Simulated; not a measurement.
C2H8FGaS at 2 levels of theory: results, times and hardware

C2H8FGaS has 13 atoms, and is taken here with a charge of +1 and with spin multiplicity 2. A run at the B2PLYP/6-31G level (83 basis functions) needed 6.5 s, on 8 threads of an Arm Neoverse V1.

Neighbour distances include: Ga–S 2.69 Å, Ga–F 1.80 Å, Ga–C 1.96 Å, S–H 1.34 to 1.35 Å. Single points, computed with an electronic-structure code. Settings: unrestricted. Each run used 8 threads of an Arm Neoverse V1.

Method     Basis                       Energy (hartree)  Wall time  Notes
CAM-B3LYP  def2-mTZVP (139 functions)  −2503.74002       19 s
B2PLYP     6-31G (83 functions)        −2502.43669       6.5 s      17 frozen orbitals; also forces

No ratio is drawn from the two times, since the runs differ in settings.

The B2PLYP/6-31G run was launched with:
    dft run in.yaml --threads 8 --pin off --events-out ev --progress --plain --max-ram 18278MiB

Each time is the wall time of a single run on a shared host, where other jobs can slow it. The times of the program are those of a development build of December 2026. Unless noted, its times include a search for a lower state from other starts. The results hold for the settings shown, and need not be converged.
